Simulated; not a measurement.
# CH4BrFSi at 11 levels of theory: results, times and hardware

CH4BrFSi (SMILES F[SiH2]CBr) has 8 atoms, and is taken here as neutral and with spin multiplicity 1. A run at the CCSD(T)/def2-TZVPP level (208 basis functions) finished in 83 s, on 4 threads of an Arm Neoverse V2. Every run below took under five minutes.

Neighbour distances include: C–Br 1.94 Å, Si–F 1.60 Å, Si–C 1.87 Å, Si–H 1.48 to 1.49 Å. Single points, run with an electronic-structure code. Each run used 4 threads of an Arm Neoverse V2.

| Method | Basis | Energy (hartree) | Correlation energy (hartree) | HOMO–LUMO gap (eV) | Dipole (D) | Wall time | Notes |
| --- | --- | --- | --- | --- | --- | --- | --- |
| LDA | def2-TZVPP (208 functions) | −2998.39422 | – | 5.02 | – | 0.90 s |  |
| BLYP-D4 | def2-TZVPP (208 functions) | −3004.14117 | – | 5.07 | – | 1.4 s |  |
| B97M-V | def2-TZVPP (208 functions) | −3003.56613 | – | 5.78 | – | 6.5 s |  |
| r²SCAN-D4 | def2-TZVPP (208 functions) | −3004.03275 | – | 5.66 | 2.25 | 3.5 s | also forces |
| HSE06-D4 | def2-TZVPP (208 functions) | −3003.56864 | – | 6.58 | – | 2.4 s |  |
| PBE0-D4 | def2-TZVPP (208 functions) | −3003.57770 | – | 7.36 | – | 2.2 s |  |
| ωB97X-V | def2-TZVPP (208 functions) | −3003.81372 | – | 11.89 | – | 5.5 s |  |
| B2PLYP | def2-TZVPP (208 functions) | −3003.54621 | – | – | – | 3.8 s | 16 frozen orbitals |
| MP2 | pcseg-2 (193 functions) | −3001.88065 | −0.75726 | – | – | 1.9 s | 16 frozen orbitals |
| RPA@PBE | def2-TZVPP (208 functions) | −3002.37777 | −1.30548 | – | – | 3.5 s | 16 frozen orbitals |
| CCSD(T) | def2-TZVPP (208 functions) | −3002.00802 | −0.88124 | – | – | 83 s | 16 frozen orbitals |

At the same numerical settings on the same kind of machine, B2PLYP/def2-TZVPP took about 2.8 times as long as BLYP-D4/def2-TZVPP, RPA@PBE/def2-TZVPP about 2.6 times and CCSD(T)/def2-TZVPP about 61 times. No ratio to BLYP-D4/def2-TZVPP is drawn for r²SCAN-D4/def2-TZVPP or MP2/pcseg-2, since the runs differ in settings.

The CCSD(T)/def2-TZVPP run was launched with `dft run in.yaml --threads 4 --pin off --events-out ev --progress --plain --max-ram 10444MiB`.

Times are wall-clock times, each measured once on a host shared with other jobs, which makes it rough. The program was a development build of December 2026, and later builds may differ in speed. Unless noted, its times include a search for a lower state from other starts. The results hold for the settings shown, and need not be converged.
